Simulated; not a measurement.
# The cost of calculations on Sn17Ge3

The system is an interface cell of composition Sn17Ge3. A run at the HSE06 level (20 atoms, 4×4×1 k mesh) finished in 50 s, on one NVIDIA GB300 GPU and 8 threads of an Arm Neoverse V2. Every run below took under a minute.

Cell: 20 atoms, edges of 4.624, 4.624 and 31.335 Å, angles of 90°. Single point with forces, populations and analysis of states, computed with an electronic-structure code. Settings: plane waves to 420 eV with PAW; a 4×4×1 k mesh; no spin polarisation. HSE06 took 50 s on one NVIDIA GB300 GPU and 8 threads of an Arm Neoverse V2. Result: no gap, largest force 0.116 eV/Å.

Another structure of this composition, at the start: 20 atoms, edges of 4.624, 4.624 and 31.564 Å, angles of 90°. Relaxation of the atoms and part of the cell, computed with an electronic-structure code. Further output: populations. Settings: plane waves to 420 eV with PAW; a 6×6×1 k mesh; no spin polarisation. PBEsol took 16 s on one NVIDIA GB300 GPU and 8 threads of an Arm Neoverse V2. Result: no gap.

Times are wall-clock times, each measured once on a host shared with other jobs, which makes it rough. Other jobs may have used the GPU too. The program was a development build of December 2026, and later builds may differ in speed. Results belong to these settings; their convergence is not shown here.
